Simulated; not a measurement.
# What HF and r²SCAN cost for CH2B2F

CH2B2F (SMILES FC1=[BH-]B1) has 6 atoms, and is taken here with a charge of −1 and with spin multiplicity 1. A run at the r²SCAN-D4/def2-SVPD level (99 basis functions) took 3.9 s, on 1 thread of an AMD EPYC (Zen 3).

Neighbour distances: C–F 1.46 Å, B–C 1.46 Å, B–B 1.59 Å, B–H 1.21 Å. Single points, run with an electronic-structure code. Each one ran with 1 thread of an AMD EPYC (Zen 3).

| Method | Basis | Energy (hartree) | Wall time | Notes |
| --- | --- | --- | --- | --- |
| r²SCAN-D4 | def2-SVPD (99 functions) | −188.58116 | 3.9 s | no search from other starts |
| HF | STO-3G (22 functions) | −185.14924 | 0.55 s |  |

No cost ratio is given, since the runs differ in settings.

The r²SCAN-D4/def2-SVPD run was launched with `dft run input.yaml --threads 1 --pin off --max-ram 2610MiB --events-out events.jsonl --progress --plain --runs-dir runs`.

Times are wall-clock times, each measured once on a shared host, where other jobs can slow it. The times of the program are those of a development build of December 2026. Unless noted, its times include a search for a lower state from other starts. Results belong to these settings; their convergence is not shown here.
